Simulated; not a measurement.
# TaBr6 at 2 levels of theory: results, times and hardware

TaBr6 has 7 atoms, and is taken here as neutral and with spin multiplicity 2. A geometry optimisation at the r²SCAN-D4/def2-SVPD level (281 basis functions) needed 2.2 min, on 4 threads of an Arm Neoverse V2. Every run below took under five minutes.

Neighbour distances at the start: Ta–Br 2.55 Å. Geometry optimisation, run with an electronic-structure code. Settings: def2-SVPD (281 functions); unrestricted; no search from other starts; core potential. r²SCAN-D4 took 2.2 min on 4 threads of an Arm Neoverse V2. Result: energy −15500.36261 hartree.

The geometry is the same as at the start above. Single point, run with an electronic-structure code. Settings: def2-SVP (224 functions); unrestricted; no search from other starts; core potential. PBE-D4 took 21 s on 4 threads of an Arm Neoverse V2. Result: energy −15498.09010 hartree.

The r²SCAN-D4/def2-SVPD run was launched with `dft run in.yaml --threads 4 --pin off --events-out ev --progress --plain --max-ram 4787MiB`.

Times are wall-clock times, each measured once on a shared host, where other jobs can slow it. The times of the program are those of a development build of December 2026. Results belong to these settings; their convergence is not shown here.
